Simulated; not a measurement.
# How long does r²SCAN take for BSiPF3?

BSiPF3 has 6 atoms, and is taken here as neutral and with spin multiplicity 2. A run at the r²SCAN-D4/def2-SVP level (92 basis functions) finished in 4.5 s, on 2 threads of an Arm Neoverse V2. Every run below took under ten seconds.

Neighbour distances: Si–P 2.01 Å, Si–F 1.58 Å, B–F 1.34 Å. No bond of normal length joins BF2 and SiPF, which come within 2.83 Å. Single points, run with an electronic-structure code. Settings: unrestricted. Each one ran with 2 threads of an Arm Neoverse V2.

| Method | Basis | Energy (hartree) | Wall time | Notes |
| --- | --- | --- | --- | --- |
| r²SCAN-D4 | def2-SVP (92 functions) | −954.58360 | 4.5 s | no search from other starts |
| HF | STO-3G (38 functions) | −940.90557 | 0.93 s |  |

No ratio is drawn from the two times, since the runs differ in settings. ⟨S²⟩ of the unrestricted determinant reaches 1.96, against 0.75 for a pure spin state.

The r²SCAN-D4/def2-SVP run was launched with `dft run input.yaml --threads 2 --pin off --max-ram 4350MiB --events-out events.jsonl --progress --plain --runs-dir runs`.

Times are wall-clock times, each measured once on a host shared with other jobs, which makes it rough. The times of the program are those of a development build of December 2026. Unless noted, its times include a search for a lower state from other starts. Results belong to these settings; their convergence is not shown here.
